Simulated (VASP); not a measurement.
# What PBE and r²SCAN cost for RaGa

The system is a crystal of composition RaGa. A run at the r²SCAN level (2 atoms, 8×8×8 k mesh) needed 1.8 min in VASP, with 1 MPI rank on an Intel Xeon. Every run below took under five minutes.

Cell: 2 atoms, space group Pm-3m, edges of 4.193, 4.193 and 4.189 Å, angles of 90°, 36.82 Å³ per atom. Single point with forces and stress, computed with VASP 6.6.1. Settings: plane waves to 550 eV with PAW (Ga_d, Ra_sv); an 8×8×8 k mesh; no spin polarisation. r²SCAN took 1.8 min with 1 MPI rank on an Intel Xeon. Result: no gap, pressure 0.0 GPa.

The time of r²SCAN includes a first step with PBE, which took 25 s.

Another cell: 2 atoms, space group P4/mmm, edges of 4.136, 4.136 and 4.304 Å, angles of 90°, 36.82 Å³ per atom. Single point with forces and stress, run with VASP 6.6.1. Settings: plane waves to 500 eV with PAW (Ga_d, Ra_sv); a 6×6×4 k mesh; no spin polarisation. PBE took 21 s with 1 MPI rank on an Intel Xeon. Result: no gap, pressure −0.1 GPa.

Each step of the r²SCAN run was launched with `mpirun -np 1 vasp_std > vasp.out`.

Times are wall-clock times, each measured once on a host shared with other jobs, which makes it rough. Results belong to these settings; their convergence is not shown here.
